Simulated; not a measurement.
# CH3BLi at 2 levels of theory: results, times and hardware

CH3BLi has 6 atoms, and is taken here as neutral and with spin multiplicity 2. A run at the r²SCAN-D4/def2-SVP level (52 basis functions) finished in 1.3 s, on 1 thread of an Intel Xeon 6975P-C (Granite Rapids). Every run below took under ten seconds.

Neighbour distances: B–C 1.34 Å, Li–C 2.20 Å, Li–B 1.99 Å, C–H 1.07 Å. No bond of normal length joins CHBLi, H and H, which come within 0.81 Å. Single points, run with an electronic-structure code. Settings: unrestricted. Each one ran with 1 thread of an Intel Xeon 6975P-C (Granite Rapids).

| Method | Basis | Energy (hartree) | Wall time | Notes |
| --- | --- | --- | --- | --- |
| r²SCAN-D4 | def2-SVP (52 functions) | −71.99660 | 1.3 s | no search from other starts |
| HF | STO-3G (18 functions) | −70.61893 | 0.18 s |  |

No cost ratio is given, since the runs differ in settings. ⟨S²⟩ of the unrestricted determinant reaches 1.14, against 0.75 for a pure spin state.

The r²SCAN-D4/def2-SVP run was launched with `dft run input.yaml --threads 1 --pin off --max-ram 2610MiB --events-out events.jsonl --progress --plain --runs-dir runs`.

Each time is the wall time of a single run on a host shared with other jobs, which makes it rough. The times of the program are those of a development build of December 2026. Unless noted, its times include a search for a lower state from other starts. Results belong to these settings; their convergence is not shown here.
